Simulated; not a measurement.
# Timings for BSiPH5: HF and r²SCAN

BSiPH5 has 8 atoms, and is taken here with a charge of +1 and with spin multiplicity 1. A run at the r²SCAN-D4/def2-SVP level (75 basis functions) needed 1.0 s, on 1 thread of an Intel Xeon 6975P-C (Granite Rapids). Every run below took under ten seconds.

Neighbour distances include: B–P 1.89 Å, B–Si 1.96 Å, P–H 1.42 Å, Si–H 1.46 to 1.47 Å. Single points, run with an electronic-structure code. Each run used 1 thread of an Intel Xeon 6975P-C (Granite Rapids).

| Method | Basis | Energy (hartree) | HOMO–LUMO gap (eV) | Wall time | Notes |
| --- | --- | --- | --- | --- | --- |
| r²SCAN-D4 | def2-SVP (75 functions) | −658.01695 | 1.99 | 1.0 s | no search from other starts |
| HF | STO-3G (28 functions) | −649.53869 | – | 0.10 s |  |

No ratio is drawn from the two times, since the runs differ in settings.

The r²SCAN-D4/def2-SVP run was launched with `dft run input.yaml --threads 1 --pin off --max-ram 2610MiB --events-out events.jsonl --progress --plain --runs-dir runs`.

Times are wall-clock times, each measured once on a shared host, where other jobs can slow it. The program was a development build of December 2026, and later builds may differ in speed. Unless noted, its times include a search for a lower state from other starts. The results hold for the settings shown, and need not be converged.
